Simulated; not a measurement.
# How long does r²SCAN take for AlSnH3OBr?

AlSnH3OBr has 7 atoms, and is taken here as neutral and with spin multiplicity 2. A run at the r²SCAN-D4/def2-SVP level (105 basis functions) finished in 6.6 s, on 2 threads of an Arm Neoverse V2. Every run below took under ten seconds.

Neighbour distances: Sn–O 2.07 Å, Al–Br 2.25 Å, Al–O 1.65 Å, Al–H 1.51 Å. No bond of normal length joins AlSnHOBr, H and H, which come within 0.90 Å. Single points, computed with an electronic-structure code. Settings: unrestricted. Each run used 2 threads of an Arm Neoverse V2.

| Method | Basis | Energy (hartree) | Wall time | Notes |
| --- | --- | --- | --- | --- |
| r²SCAN-D4 | def2-SVP (105 functions) | −3107.54256 | 6.6 s | no search from other starts; core potential |
| HF | STO-3G (62 functions) | −8822.56019 | 4.8 s |  |

No ratio is drawn from the two times, since the runs differ in settings.

The r²SCAN-D4/def2-SVP run was launched with `dft run input.yaml --threads 2 --pin off --max-ram 4350MiB --events-out events.jsonl --progress --plain --runs-dir runs`.

Times are wall-clock times, each measured once on a shared host, where other jobs can slow it. The program was a development build of December 2026, and later builds may differ in speed. Unless noted, its times include a search for a lower state from other starts. The results hold for the settings shown, and need not be converged.
